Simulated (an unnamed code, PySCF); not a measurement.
# Timings for C4H4ClFO: CCSD(T) and more

C4H4ClFO (SMILES FC1OCC=C1Cl) has 11 atoms, and is taken here as neutral and with spin multiplicity 1. A run at the CCSD(T)/def2-SVP level (122 basis functions) needed 23 s in the unnamed code, on 2 threads of an Intel Xeon at 2.7 GHz.

Neighbour distances include: C–Cl 1.70 Å, C–F 1.39 Å, C–O 1.37 to 1.43 Å, C–C 1.33 to 1.51 Å. NMR calculations, computed with PySCF 2.14.0 (with in-house routines). Settings: density fitting. Each run used 1 thread of an Arm Neoverse V2.
- B97-D (Sadlej pVTZ, 212 functions): mean C shielding 75.0 ppm, mean H shielding 26.18 ppm, HOMO–LUMO gap 4.93 eV
- PBE0 (pcSseg-1, 146 functions; also field gradients): mean C shielding 67.3 ppm, mean H shielding 26.04 ppm, HOMO–LUMO gap 7.12 eV

Another geometry was used too. Neighbour distances include: C–Cl 1.71 Å, C–F 1.37 Å, C–O 1.37 to 1.42 Å, C–C 1.33 to 1.51 Å. Single points, computed with the unnamed code. Each one ran with 2 threads of an Intel Xeon at 2.7 GHz.
- MP2 (def2-TZVPP, 284 functions; 11 frozen orbitals): 14 s; energy −789.01861 hartree, correlation energy −1.30389 hartree
- CCSD(T) (def2-SVP, 122 functions; 11 frozen orbitals): 23 s; energy −788.26546 hartree, correlation energy −1.09938 hartree

No ratio is drawn from the two times, since the runs differ in settings.

Neighbour distances include: C–Cl 1.70 Å, C–F 1.39 Å, C–O 1.37 to 1.43 Å, C–C 1.33 to 1.51 Å. Single point, computed with the unnamed code. Settings: def2-SVP (122 functions); no search from other starts. r²SCAN-D4 took 2.1 s on 2 threads of an Intel Xeon at 2.7 GHz. Result: energy −789.47408 hartree.

The CCSD(T)/def2-SVP run was launched with `dft run input.yaml --threads 2 --pin off --max-ram 4350MiB --events-out events.jsonl --progress --plain --runs-dir runs`.

Times are wall-clock times, each measured once on a host shared with other jobs, which makes it rough. The times of the unnamed code are those of a development build of December 2026. Unless noted, its times include a search for a lower state from other starts. The results hold for the settings shown, and need not be converged.
